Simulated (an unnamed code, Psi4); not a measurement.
How long does CCSDT(Q) take for GaNH4?

GaNH4 has 6 atoms, and is taken here as neutral and with spin multiplicity 3, which need not be its ground state. A run at the CCSDT(Q)/cc-pVTZ level (129 basis functions) needed 67 s in the unnamed code, on one NVIDIA H100 GPU and 2 threads of an AMD EPYC 7R13 (Zen 3).

Neighbour distances: Ga–N 1.81 Å, Ga–H 1.56 Å, N–H 1.01 Å. Single points, computed with the unnamed code. Settings: cc-pVTZ (129 functions); unrestricted.

Method    Energy (hartree)  Correlation energy (hartree)  Wall time  Hardware                                            Notes
PBE       −1981.53000       –                             13 s       1 × NVIDIA H100 + 2 threads, AMD EPYC 7R13 (Zen 3)
r²SCAN    −1981.85649       –                             19 s       1 × NVIDIA H100 + 2 threads, AMD EPYC 7R13 (Zen 3)
HF        −1979.94381       –                             17 s       1 thread, AMD EPYC 7R13 (Zen 3)
B3LYP     −1981.94798       –                             9.5 s      1 × NVIDIA H100 + 2 threads, AMD EPYC 7R13 (Zen 3)
PBE0      −1981.57367       –                             4.9 s      1 × NVIDIA H100 + 2 threads, AMD EPYC 7R13 (Zen 3)
ωB97M-V   −1981.74913       –                             11 s       1 × NVIDIA H100 + 2 threads, AMD EPYC 7R13 (Zen 3)
PBE-QIDH  −1981.16989       –                             16 s       1 × NVIDIA H100 + 2 threads, AMD EPYC 7R13 (Zen 3)  15 frozen orbitals
RPA@PBE   −1980.42101       −0.56355                      7.0 s      1 × NVIDIA H100 + 2 threads, AMD EPYC 7R13 (Zen 3)  15 frozen orbitals
CCSD(T)   −1980.24514       −0.30130                      13 s       1 × NVIDIA H100 + 2 threads, AMD EPYC 7R13 (Zen 3)  15 frozen orbitals
CCSDT(Q)  −1980.24634       −0.30251                      67 s       1 × NVIDIA H100 + 2 threads, AMD EPYC 7R13 (Zen 3)  15 frozen orbitals

No ratio to PBE is drawn for the higher levels, because of searches for a lower state. CCSDT(Q) lies 1.20 millihartree below CCSD(T).

Another geometry was used too. Neighbour distances: Ga–N 1.80 Å, Ga–H 1.55 Å, N–H 1.01 Å. Single points, run with Psi4 1.11. Settings: unrestricted.

Method  Basis                      Energy (hartree)  Correlation energy (hartree)  Dipole (D)  Notes
B3LYP   6-31G* (58 functions)      −1981.60096       –                             6.04        Cartesian functions
MP2     DZVP (49 functions)        −1979.57455       −0.20410                      –           no frozen orbitals; Cholesky decomposition; density fitting for correlation
CCSD    def2-TZVP (103 functions)  −1980.32821       −0.42755                      –           10 frozen orbitals

No ratio to B3LYP/6-31G* is drawn for MP2/DZVP or CCSD/def2-TZVP, since the runs differ in hardware or settings.

The CCSDT(Q)/cc-pVTZ run was launched with:
    dft run in.yaml --threads 2 --pin off --events-out ev --progress --plain --max-ram 24576MiB --backend cuda --devices 0, --max-vram 18GiB

Each time is the wall time of a single run on a host shared with other jobs, which makes it rough. Other jobs may have used the GPU too. The unnamed code was a development build of December 2026, and later builds may differ in speed. Unless noted, its times include a search for a lower state from other starts. The results hold for the settings shown, and need not be converged.
